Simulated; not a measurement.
# C2H7ClInN: results and run times by method

C2H7ClInN (SMILES C[NH][In]([CH3])[Cl]) has 12 atoms, and is taken here as neutral and with spin multiplicity 1. A run at the CCSD(T)/def2-TZVPP level (283 basis functions) finished in 16 s, on one NVIDIA H100 GPU and 2 threads of an AMD EPYC 7R13 (Zen 3). Every run below took under a minute.

Neighbour distances include: In–Cl 2.35 Å, In–N 1.99 Å, In–C 2.13 Å, C–N 1.44 Å. Single points, computed with an electronic-structure code. Settings: core potential. Hardware for each run: one NVIDIA H100 GPU and 2 threads of an AMD EPYC 7R13 (Zen 3).

| Method | Basis | Energy (hartree) | Correlation energy (hartree) | HOMO–LUMO gap (eV) | Dipole (D) | Wall time | Notes |
| --- | --- | --- | --- | --- | --- | --- | --- |
| PBE-D4 | def2-TZVPP (283 functions) | −785.27244 | – | 3.66 | 3.38 | 11 s | also forces |
| r²SCAN-D4 | def2-TZVPP (283 functions) | −785.59509 | – | 4.17 | 3.47 | 7.0 s | also forces |
| PBE0-D4 | def2-TZVPP (283 functions) | −785.32587 | – | 5.81 | – | 7.5 s |  |
| ωB97M-V | def2-TZVPP (283 functions) | −785.48668 | – | 9.56 | 3.36 | 11 s | also forces |
| ωB97X-V | def2-TZVPP (283 functions) | −785.50578 | – | 9.99 | – | 9.0 s |  |
| B2PLYP | def2-TZVPP (283 functions) | −785.16944 | – | – | – | 9.5 s | 12 frozen orbitals |
| MP2 | def2-QZVPP (533 functions) | −784.40379 | −1.29257 | – | – | 16 s | 12 frozen orbitals |
| CCSD(T) | def2-TZVPP (283 functions) | −784.21733 | −1.12709 | – | – | 16 s | 12 frozen orbitals |

No ratio to PBE-D4/def2-TZVPP is drawn for the higher levels, because of different settings or a GPU on a shared host. A busy host probably lengthened these runs.

The CCSD(T)/def2-TZVPP run was launched with `dft run in.yaml --threads 2 --pin off --events-out ev --progress --plain --max-ram 32768MiB --backend cuda --devices 0, --max-vram 18GiB`.

Times are wall-clock times, each measured once on a host shared with other jobs, which makes it rough. Other jobs may have used the GPU too. The times of the program are those of a development build of December 2026. Unless noted, its times include a search for a lower state from other starts. The results hold for the settings shown, and need not be converged.
